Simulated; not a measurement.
# How long does r²SCAN take for NaLi4Cd2?

The system is a crystal of composition NaLi4Cd2. A run at the r²SCAN level (7 atoms, 8×8×8 k mesh) finished in 40 s, on 1 thread of an AMD EPYC 7R43 (Zen 3). Every run below took under five minutes.

Cell: 7 atoms, space group I4/mmm, edges of 5.880 Å, angles of 103.6°, 103.6° and 122°, 21.54 Å³ per atom. Single points with forces and stress, run with an electronic-structure code. Settings: an 8×8×8 k mesh; no spin polarisation. Each one ran with 1 thread of an AMD EPYC 7R43 (Zen 3).

| Method | Basis | Gap (eV) | Pressure (GPa) | Largest force (eV/Å) | Wall time | Notes |
| --- | --- | --- | --- | --- | --- | --- |
| PBE | PAW, 420 eV | none | 0.0 | 0.001 | 3.9 min | also bands on a path, DOS, Bader charges, populations and fields on a grid |
| r²SCAN | PAW, 500 eV | none | −0.3 | 0.021 | 40 s |  |

No cost ratio is given, since the runs differ in settings.

The r²SCAN run was launched with `dft run input.yaml --threads 1 --pin off --max-ram 2560MiB --backend cpu --events-out ev --progress --plain --runs-dir out`.

Each time is the wall time of a single run on a host shared with other jobs, which makes it rough. The program was a development build of December 2026, and later builds may differ in speed. The results hold for the settings shown, and need not be converged.
